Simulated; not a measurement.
# How long does r²SCAN take for TiH2OCl2F2?

TiH2OCl2F2 has 8 atoms, and is taken here as neutral and with spin multiplicity 1. A geometry optimisation at the r²SCAN-D4/def2-SVP level (119 basis functions) took 46 s, on 4 threads of an Arm Neoverse V1.

Neighbour distances at the start include: Ti–Cl 2.19 Å, Ti–F 1.73 Å, Ti–O 1.87 Å, Cl–H 1.33 Å. No bond of normal length joins TiHOClF2 and HCl, which come within 2.21 Å. Geometry optimisation, run with an electronic-structure code. Settings: def2-SVP (119 functions). r²SCAN-D4 took 46 s on 4 threads of an Arm Neoverse V1. Result: energy −2045.46235 hartree, dipole 3.37 D.

Neighbour distances at the start include: Ti–Cl 2.19 Å, Ti–F 1.74 Å, Ti–O 1.87 Å, Cl–H 1.34 Å. No bond of normal length joins TiHOClF2 and HCl, which come within 2.20 Å. Geometry optimisation, run with an electronic-structure code. Settings: def2-SVP (119 functions). PBE-D4 took 19 s on 4 threads of an Arm Neoverse V1. Result: energy −2044.80418 hartree, dipole 3.19 D.

The r²SCAN-D4 run was launched with `dft run input.yaml --threads 4 --pin off --max-ram 5120MiB --backend cpu --events-out ev --progress --plain --runs-dir out`.

Times are wall-clock times, each measured once on a shared host, where other jobs can slow it. The times of the program are those of a development build of December 2026. Unless noted, its times include a search for a lower state from other starts. Results belong to these settings; their convergence is not shown here.
